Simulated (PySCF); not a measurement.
# Timings for C4H10AsB: B97-D and PBE0

C4H10AsB (SMILES CCC#C[BH2-][AsH3+]) has 16 atoms, and is taken here as neutral and with spin multiplicity 1. An NMR calculation at the PBE0/pcSseg-1 level (176 basis functions) finished in 24 s in PySCF, on 1 thread of an Arm Neoverse V2. Every run below took under a minute.

Neighbour distances include: B–As 2.19 Å, C–C 1.21 to 1.53 Å, B–C 1.54 Å, As–H 1.48 to 1.51 Å. NMR calculations, run with PySCF 2.14.0 (with in-house routines). Settings: density fitting. Each run used 1 thread of an Arm Neoverse V2.
- B97-D (STO-3G, 53 functions; continuum solvent, acetone): 4.5 s; mean C shielding 183.5 ppm, mean H shielding 31.57 ppm, HOMO–LUMO gap 5.98 eV
- PBE0 (pcSseg-1, 176 functions; also field gradients and fields on a grid): 24 s; mean C shielding 125.3 ppm, mean H shielding 29.21 ppm, HOMO–LUMO gap 6.25 eV

No cost ratio is given, since the runs differ in settings.

Times are wall-clock times, each measured once on a host shared with other jobs, which makes it rough. The results hold for the settings shown, and need not be converged.
